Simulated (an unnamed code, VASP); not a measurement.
# Timings for CePd2Ga3: PBE and r²SCAN

The system is a crystal of composition CePd2Ga3. A run at the r²SCAN level (6 atoms, 4×4×4 k mesh) finished in 42 min in VASP, with 1 MPI rank on an AMD EPYC 7R13 (Zen 3).

Starting cell: 6 atoms, space group P6/mmm, edges of 5.382, 5.382 and 4.243 Å, angles of 90°, 90° and 120°, 17.74 Å³ per atom. Relaxation of cell and atoms, run with the unnamed code. Settings: plane waves to 420 eV with PAW; a 4×4×4 k mesh; no spin polarisation; PBE. Result: relaxed volume 18.20 Å³/atom, no gap.

Another cell: 6 atoms, space group P6/mmm, edges of 5.396, 5.396 and 4.253 Å, angles of 90°, 90° and 120°, 17.87 Å³ per atom. Single point with forces and stress, run with VASP 6.6.1. Settings: plane waves to 520 eV with PAW (Ce, Ga_d, Pd); a 4×4×4 k mesh; no spin polarisation. r²SCAN took 42 min with 1 MPI rank on an AMD EPYC 7R13 (Zen 3). Result: no gap, pressure −1.3 GPa.

The time of r²SCAN includes a first step with PBE, which took 19 min. A busy host probably lengthened the run of r²SCAN.

Each step of the r²SCAN run was launched with `mpirun -np 1 vasp_std > vasp.out`.

Each time is the wall time of a single run on a shared host, where other jobs can slow it. Results belong to these settings; their convergence is not shown here.
